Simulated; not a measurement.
# C4H6OS2Si at 3 levels of theory: results, times and hardware

C4H6OS2Si (SMILES O[SiH2]Sc1ccsc1) has 14 atoms, and is taken here as neutral and with spin multiplicity 1. A run at the CCSD(T)/def2-SVP level (154 basis functions) finished in 38 s, on 4 threads of an Arm Neoverse V1. Every run below took under a minute.

Neighbour distances include: Si–S 2.16 Å, C–S 1.73 to 1.79 Å, Si–O 1.69 Å, C–C 1.38 to 1.44 Å. Single points, computed with an electronic-structure code. Each one ran with 4 threads of an Arm Neoverse V1.
- MP2 (def2-TZVPP, 365 functions; 20 frozen orbitals): 15 s; energy −1315.34764 hartree, correlation energy −1.35042 hartree
- CCSD(T) (def2-SVP, 154 functions; 20 frozen orbitals): 38 s; energy −1314.51814 hartree, correlation energy −1.17488 hartree

No ratio is drawn from the two times, since the runs differ in settings.

Another geometry was used too. Neighbour distances include: Si–S 2.16 Å, C–S 1.72 to 1.76 Å, Si–O 1.62 Å, C–C 1.35 to 1.42 Å. Single point, run with an electronic-structure code. Settings: def2-SVP (154 functions); no search from other starts. r²SCAN-D4 took 2.7 s on 4 threads of an Arm Neoverse V1. Result: energy −1316.47094 hartree.

The CCSD(T)/def2-SVP run was launched with `dft run input.yaml --threads 4 --pin off --max-ram 7830MiB --events-out events.jsonl --progress --plain --runs-dir runs`.

Each time is the wall time of a single run on a shared host, where other jobs can slow it. The program was a development build of December 2026, and later builds may differ in speed. Unless noted, its times include a search for a lower state from other starts. The results hold for the settings shown, and need not be converged.
